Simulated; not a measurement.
# How long does CCSD(T) take for Si2H5OF?

Si2H5OF (SMILES O[SiH2][SiH2]F) has 9 atoms, and is taken here as neutral and with spin multiplicity 3, which need not be its ground state. A run at the CCSD(T)/cc-pVDZ level (89 basis functions) took 88 s, on 1 thread of an Arm Neoverse V2.

Neighbour distances include: Si–Si 2.35 Å, Si–F 1.61 Å, Si–O 1.65 Å, Si–H 1.48 to 1.49 Å. Single points, computed with an electronic-structure code. Settings: cc-pVDZ (89 functions); unrestricted. Each run used 1 thread of an Arm Neoverse V2.

| Method | Energy (hartree) | Correlation energy (hartree) | Wall time | Notes |
| --- | --- | --- | --- | --- |
| BLYP | −756.89705 | – | 17 s |  |
| revPBE | −756.76042 | – | 16 s |  |
| r²SCAN | −756.80599 | – | 50 s |  |
| HF | −754.94292 | – | 8.4 s |  |
| B3LYP | −756.97148 | – | 27 s |  |
| PBE0 | −756.51156 | – | 25 s |  |
| ωB97M-V | −756.81897 | – | 4.8 min |  |
| B2PLYP | −756.52673 | – | 29 s | 12 frozen orbitals |
| MP2 | −755.51553 | −0.57260 | 9.9 s | 12 frozen orbitals |
| RPA@PBE | −755.84943 | −0.97122 | 28 s | 12 frozen orbitals |
| CCSD(T) | −755.57490 | −0.63197 | 88 s | 12 frozen orbitals |

No ratio to BLYP is drawn for the higher levels, because of different settings or searches for a lower state. MP2 gives 91 % of the correlation energy of CCSD(T).

The CCSD(T) run was launched with `dft run molecule.yaml --threads 1 --pin off --max-ram 2610MiB --events-out events.jsonl --progress --plain --runs-dir runs`.

Each time is the wall time of a single run on a shared host, where other jobs can slow it. The times of the program are those of a development build of December 2026. Unless noted, its times include a search for a lower state from other starts. The results hold for the settings shown, and need not be converged.
